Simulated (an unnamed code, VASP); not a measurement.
# Na2WTe4O12: results and run times by method

The system is a periodic cell of composition Na2WTe4O12. A run at the r²SCAN level (38 atoms, 4×4×2 k mesh) took 15 min in VASP, on one NVIDIA H100 GPU and 4 MPI ranks on an AMD EPYC 7R13 (Zen 3).

Starting cell: 38 atoms, space group C2/c, edges of 9.142, 9.142 and 11.269 Å, angles of 103.6°, 103.6° and 36.8°, 14.39 Å³ per atom. Relaxation of the atoms, run with the unnamed code. Further output: populations, fields on a grid and field gradients. Settings: plane waves to 420 eV with PAW; a 4×4×2 k mesh; no spin polarisation; PBE. Result: gap 2.97 eV.

Cell: 38 atoms, space group C2/c, edges of 9.142, 9.142 and 11.269 Å, angles of 103.6°, 103.6° and 36.8°, 14.39 Å³ per atom. Single point with forces, stress and field gradients, run with VASP 6.6.1. Settings: plane waves to 580 eV with PAW (Na_pv, O, Te, W_sv); a 4×4×2 k mesh; no spin polarisation. r²SCAN took 15 min on one NVIDIA H100 GPU and 4 MPI ranks on an AMD EPYC 7R13 (Zen 3). Result: gap 3.25 eV, pressure −3.0 GPa, largest force 0.718 eV/Å.

The forces show that the atoms are well away from equilibrium. The time of r²SCAN includes a first step with PBE, which took 5.1 min. A busy host probably lengthened the run of r²SCAN.

Each step of the r²SCAN run was launched with `mpirun -np 4 vasp_std > vasp.out`.

Each time is the wall time of a single run on a host shared with other jobs, which makes it rough. Other jobs may have used the GPU too. Gaps are read on the k mesh, which can miss the band edges. Results belong to these settings; their convergence is not shown here.
